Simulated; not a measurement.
# The cost of calculations on ScO3

ScO3 has 4 atoms, and is taken here with a charge of +1 and with spin multiplicity 3, which need not be its ground state. A run at the PBE0-D4/def2-TZVP level (138 basis functions) took 7.0 s, on 4 threads of an Arm Neoverse V1. Every run below took under a minute.

Neighbour distances: Sc–O 1.68 to 2.09 Å, O–O 1.33 Å. Single points, computed with an electronic-structure code. Settings: def2-TZVP (138 functions); unrestricted; no search from other starts. Each one ran with 4 threads of an Arm Neoverse V1.

| Method | Energy (hartree) | Wall time | Notes |
| --- | --- | --- | --- |
| PBE-D4 | −985.68608 | 4.4 s | started from an earlier run |
| r²SCAN-D4 | −985.97836 | 11 s | started from an earlier run |
| PBE0-D4 | −985.66992 | 7.0 s |  |

No ratio to PBE-D4 is drawn for r²SCAN-D4 or PBE0-D4, because of different settings or a start from an earlier run.

The PBE0-D4 run was launched with `dft run in.yaml --threads 4 --pin off --events-out ev --progress --plain --max-ram 3916MiB`.

Times are wall-clock times, each measured once on a shared host, where other jobs can slow it. The program was a development build of December 2026, and later builds may differ in speed. Results belong to these settings; their convergence is not shown here.
